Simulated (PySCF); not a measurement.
What CAM-B3LYP and PBE0 cost for C7H9NS

C7H9NS (SMILES NCc1ccccc1S) has 18 atoms, and is taken here as neutral and with spin multiplicity 1. An NMR calculation at the PBE0/pcSseg-1 level (205 basis functions) needed 85 s in PySCF, on 1 thread of an Intel Xeon at 2.5 GHz.

Neighbour distances include: C–S 1.77 Å, C–N 1.46 Å, C–C 1.39 to 1.51 Å, S–H 1.37 Å. TDDFT calculation with polarisability, run with PySCF 2.14.0 (with in-house routines). Settings: def2-SVPD (259 functions); density fitting; continuum solvent, chloroform. CAM-B3LYP (6 singlets) took 2.2 min on 1 thread of an Intel Xeon at 2.5 GHz. Result: lowest singlet excitation 5.02 eV, HOMO–LUMO gap 8.05 eV.

The geometry is the same as above. NMR calculation, computed with PySCF 2.14.0 (with in-house routines). Settings: pcSseg-1 (205 functions); density fitting; continuum solvent, chloroform. PBE0 took 85 s on 1 thread of an Intel Xeon at 2.5 GHz. Result: mean C shielding 59.7 ppm, mean H shielding 25.73 ppm, HOMO–LUMO gap 5.87 eV.

Times are wall-clock times, each measured once on a shared host, where other jobs can slow it. The results hold for the settings shown, and need not be converged.
